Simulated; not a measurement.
# How long does HSE06 take for C10H11F9N2O6S3?

C10H11F9N2O6S3 has 41 atoms, and is taken here with a charge of +1 and with spin multiplicity 2. A run at the HSE06-D4/def2-SVP level (487 basis functions) took 14 s, on one NVIDIA H100 GPU and 2 threads of an AMD EPYC 7R13 (Zen 3), building on an earlier run. Every run below took under a minute.

Neighbour distances include: S–O 1.46 to 1.48 Å, C–S 1.70 to 1.90 Å, C–F 1.32 to 1.35 Å, C–N 1.34 to 1.47 Å. No bond of normal length joins C6H11N2 and C4F9O6S3, which come within 2.17 Å. Single points, run with an electronic-structure code. Settings: def2-SVP (487 functions); unrestricted; no search from other starts; density fitting. Each run used one NVIDIA H100 GPU and 2 threads of an AMD EPYC 7R13 (Zen 3).

| Method | Energy (hartree) | Wall time | Notes |
| --- | --- | --- | --- |
| PBE-D4 | −3037.07598 | 15 s | started from an earlier run |
| HSE06-D4 | −3037.01587 | 14 s | started from an earlier run |
| PBE0-D4 | −3037.11786 | 11 s |  |

No ratio to PBE-D4 is drawn for HSE06-D4 or PBE0-D4, because of different settings or a start from an earlier run. A busy host probably lengthened the runs of PBE-D4 and HSE06-D4.

The HSE06-D4 run was launched with `dft run in.yaml --threads 2 --pin off --events-out ev --progress --plain --max-ram 32768MiB --backend cuda --devices 0, --max-vram 18GiB`.

Each time is the wall time of a single run on a host shared with other jobs, which makes it rough. Other jobs may have used the GPU too. The program was a development build of December 2026, and later builds may differ in speed. Results belong to these settings; their convergence is not shown here.
